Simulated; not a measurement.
# Si2H5Cl: results and run times by method

Si2H5Cl has 8 atoms, and is taken here with a charge of −1 and with spin multiplicity 2. A run at the MP2/def2-TZVP level (141 basis functions) took 3.3 s, on 1 thread of an Arm Neoverse V2. Every run below took under ten seconds.

Neighbour distances: Si–Cl 2.36 Å, Si–Si 2.45 Å, Si–H 1.51 to 1.54 Å. Single points, computed with an electronic-structure code. Settings: def2-TZVP (141 functions); unrestricted. Hardware for each run: 1 thread of an Arm Neoverse V2.
- PBE: 4.8 s; energy −1041.76690 hartree
- HF: 2.8 s; energy −1040.32591 hartree
- B3LYP: 6.6 s; energy −1042.32795 hartree
- MP2 (15 frozen orbitals): 3.3 s; energy −1040.76446 hartree, correlation energy −0.43853 hartree

No ratio to PBE is drawn for B3LYP or MP2, because of searches for a lower state.

The MP2 run was launched with `dft run in.yaml --threads 1 --pin off --max-ram 3480MiB --events-out events.jsonl --progress --plain --runs-dir runs`.

Each time is the wall time of a single run on a host shared with other jobs, which makes it rough. The times of the program are those of a development build of December 2026. Unless noted, its times include a search for a lower state from other starts. Results belong to these settings; their convergence is not shown here.
